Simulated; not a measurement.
# Timings for W24Se47S: PBE, HSE06 and more

The system is a supercell of composition W24Se47S. A run at the HSE06 level (72 atoms, 1×1×1 shifted k mesh) needed 42 s, on one NVIDIA H100 GPU and 4 threads of an AMD EPYC 7R13 (Zen 3), building on an earlier run.

Cell: 72 atoms, edges of 11.258, 11.258 and 12.826 Å, angles of 90°, 90° and 120°, 19.55 Å³ per atom. Single points with forces, run with an electronic-structure code. Settings: no spin polarisation. Each one ran with one NVIDIA H100 GPU and 4 threads of an AMD EPYC 7R13 (Zen 3).

| Method | Basis | k mesh | Gap (eV) | Largest force (eV/Å) | Wall time | Notes |
| --- | --- | --- | --- | --- | --- | --- |
| PBE | PAW (an earlier set), 420 eV | 2×2×2 shifted | 1.28 | 0.034 | 17 s | started from an earlier run; also populations and analysis of states |
| r²SCAN | PAW (an earlier set), 500 eV | 2×2×2 shifted | 1.42 | 0.345 | 7.9 s |  |
| HSE06 | PAW (an earlier set), 420 eV | 1×1×1 shifted | 2.37 | 0.564 | 42 s | started from an earlier run; also populations and analysis of states |

No ratio to PBE is drawn for r²SCAN or HSE06, since the runs differ in settings.

Each time is the wall time of a single run on a host shared with other jobs, which makes it rough. Other jobs may have used the GPU too. The program was a development build of December 2026, and later builds may differ in speed. Gaps lie between the cell's highest filled and lowest empty level on the k mesh. Results belong to these settings; their convergence is not shown here.
